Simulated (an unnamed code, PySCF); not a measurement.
# Timings for TiHCl3: PBE, CCSD(T) and more

TiHCl3 has 5 atoms, and is taken here as neutral and with spin multiplicity 1. A run at the CCSD(T)/def2-TZVPP level (204 basis functions) needed 25 s in the unnamed code, on 4 threads of an Arm Neoverse V2, building on an earlier run.

Neighbour distances: Ti–Cl 2.15 Å, Ti–H 1.65 Å. Single points, computed with the unnamed code. Settings: no search from other starts. Hardware for each run: 4 threads of an Arm Neoverse V2.

| Method | Basis | Energy (hartree) | Correlation energy (hartree) | HOMO–LUMO gap (eV) | Dipole (D) | Wall time | Notes |
| --- | --- | --- | --- | --- | --- | --- | --- |
| PBE-D4 | def2-TZVP (162 functions) | −2230.12933 | – | 3.61 | – | 1.4 s | started from an earlier run |
| revPBE-D4 | def2-TZVP (162 functions) | −2230.56845 | – | 3.66 | – | 1.5 s | started from an earlier run |
| r²SCAN-D4 | def2-TZVP (162 functions) | −2230.78930 | – | 4.12 | 0.34 | 4.0 s | started from an earlier run; also forces |
| HF | 6-31G (68 functions) | −2227.46791 | – | 13.06 | – | 0.40 s |  |
| B3LYP-D4 | def2-TZVP (162 functions) | −2230.96897 | – | 5.69 | – | 2.1 s | started from an earlier run |
| PBE0-D4 | def2-TZVP (162 functions) | −2230.23955 | – | 6.22 | – | 2.3 s | started from an earlier run |
| ωB97M-V | def2-TZVP (162 functions) | −2230.75704 | – | 10.64 | – | 7.5 s | started from an earlier run |
| PBE-QIDH | def2-TZVP (162 functions) | −2229.84773 | – | – | – | 3.7 s | 20 frozen orbitals; started from an earlier run |
| MP2 | def2-TZVP (162 functions) | −2228.64398 | −0.94907 | – | – | 1.6 s | 20 frozen orbitals; started from an earlier run |
| RPA@PBE | def2-TZVP (162 functions) | −2229.11819 | −1.52262 | – | – | 2.7 s | 20 frozen orbitals; started from an earlier run |
| CCSD(T) | def2-TZVPP (204 functions) | −2228.80307 | −1.10301 | – | – | 25 s | 20 frozen orbitals; started from an earlier run |

No ratio to PBE-D4/def2-TZVP is drawn for the higher levels, because of different settings or a start from an earlier run.

Another geometry was used too. Neighbour distances: Ti–Cl 2.13 Å, Ti–H 1.59 Å. Single point, run with PySCF 2.14.0. Settings: 6-31G* (90 functions), G₀W₀@B3LYP. Result: HOMO–LUMO gap 9.64 eV.

The GW gap is that between quasiparticle levels.

The CCSD(T)/def2-TZVPP run was launched with `dft run in.yaml --threads 4 --pin off --events-out ev --progress --plain --max-ram 3916MiB`.

Times are wall-clock times, each measured once on a host shared with other jobs, which makes it rough. The times of the unnamed code are those of a development build of December 2026. The results hold for the settings shown, and need not be converged.
